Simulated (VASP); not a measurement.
# What PBE and r²SCAN cost for IrO2

The system is a slab of composition IrO2. A run at the r²SCAN level (3 atoms, 18×18×1 k mesh) finished in 22 min in VASP, with 1 MPI rank on an Intel Xeon.

Cell: 3 atoms, edges of 3.135, 3.135 and 32.000 Å, angles of 90°, 90° and 120°. Single points with forces and stress, computed with VASP 6.6.1. Settings: an 18×18×1 k mesh. Each one ran with 1 MPI rank on an Intel Xeon.

| Method | Basis | Gap (eV) | Largest force (eV/Å) | Wall time | Notes |
| --- | --- | --- | --- | --- | --- |
| PBE-D3(BJ) | PAW (Ir, O), 520 eV | none | 0.165 | 4.8 min | no spin polarisation; also fields on a grid |
| RPBE-D3(BJ) | PAW (Ir, O), 520 eV | none | 0.302 | 12 min | spin-polarised; also populations |
| r²SCAN | PAW (Ir, O), 580 eV | none | 0.023 | 22 min | no spin polarisation; also fields on a grid |

No ratio to PBE-D3(BJ) is drawn for r²SCAN, since the runs differ in settings. The time of r²SCAN includes a first step with PBE, which took 5.7 min.

Each step of the r²SCAN run was launched with `mpirun -np 1 vasp_std > vasp.out`.

Each time is the wall time of a single run on a host shared with other jobs, which makes it rough. Results belong to these settings; their convergence is not shown here.
